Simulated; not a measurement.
# What PBE and CCSD(T) cost for LiAlH2O

LiAlH2O has 5 atoms, and is taken here as neutral and with spin multiplicity 1. A run at the CCSD(T)/def2-TZVPP level (120 basis functions) finished in 4.6 s, on 2 threads of an Arm Neoverse V1. Every run below took under ten seconds.

Neighbour distances: Al–O 1.73 Å, Li–Al 2.65 Å, Al–H 1.61 Å, O–H 0.96 Å. Single points, computed with an electronic-structure code. Settings: def2-TZVPP (120 functions). Hardware for each run: 2 threads of an Arm Neoverse V1.

| Method | Energy (hartree) | Correlation energy (hartree) | HOMO–LUMO gap (eV) | Wall time | Notes |
| --- | --- | --- | --- | --- | --- |
| PBE-D4 | −326.20492 | – | – | 0.90 s |  |
| r²SCAN-D4 | −326.37379 | – | – | 2.1 s |  |
| B3LYP-D4 | −326.48337 | – | – | 1.1 s |  |
| PBE0-D4 | −326.23052 | – | 3.52 | 1.1 s |  |
| ωB97M-V | −326.39423 | – | – | 4.2 s |  |
| CCSD(T) | −325.86565 | −0.39772 | – | 4.6 s | 6 frozen orbitals |

With matching settings and hardware, ωB97M-V took about 2.0 times as long as r²SCAN-D4, and CCSD(T) about 2.2 times.

The CCSD(T) run was launched with `dft run in.yaml --threads 2 --pin off --events-out ev --progress --plain --max-ram 4352MiB`.

Each time is the wall time of a single run on a host shared with other jobs, which makes it rough. The program was a development build of December 2026, and later builds may differ in speed. Unless noted, its times include a search for a lower state from other starts. Results belong to these settings; their convergence is not shown here.
